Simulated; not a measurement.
What PBE and CCSD(T) cost for GaOCl

GaOCl has 3 atoms, and is taken here as neutral and with spin multiplicity 1. A run at the CCSD(T)/def2-SVP level (64 basis functions) took 1.2 s, on 1 thread of an Arm Neoverse V2. Every run below took under ten seconds.

Neighbour distances: Ga–Cl 2.09 Å, Ga–O 1.64 Å. Single points, computed with an electronic-structure code. Settings: def2-SVP (64 functions). Each run used 1 thread of an Arm Neoverse V2.

Method   Energy (hartree)  Correlation energy (hartree)  Wall time  Notes
PBE      −2459.29590       –                             0.74 s
SVWN5    −2454.82462       –                             0.50 s
r²SCAN   −2459.77395       –                             2.2 s
HF       −2457.15208       –                             0.46 s
B3LYP    −2459.90267       –                             1.2 s
PBE0-D4  −2459.35855       –                             1.2 s
ωB97M-V  −2459.69825       –                             5.4 s
B2PLYP   −2459.27304       –                             2.0 s      15 frozen orbitals
MP2      −2457.69768       −0.54561                      0.60 s     15 frozen orbitals
RPA@PBE  −2457.89112       −0.79054                      1.7 s      15 frozen orbitals
CCSD(T)  −2457.70884       −0.55676                      1.2 s      15 frozen orbitals

On like hardware and at like settings, ωB97M-V took about 2.4 times as long as r²SCAN, B2PLYP about 0.88 times and RPA@PBE about 0.75 times. A ratio under one can come from fewer iterations or a quieter host. No ratio to r²SCAN is drawn for MP2 or CCSD(T), because of different settings or a very short run. MP2 gives 98 % of the correlation energy of CCSD(T).

The CCSD(T) run was launched with:
    dft run in.yaml --threads 1 --pin off --max-ram 3480MiB --events-out events.jsonl --progress --plain --runs-dir runs

Times are wall-clock times, each measured once on a host shared with other jobs, which makes it rough. The times of the program are those of a development build of December 2026. Unless noted, its times include a search for a lower state from other starts. The results hold for the settings shown, and need not be converged.
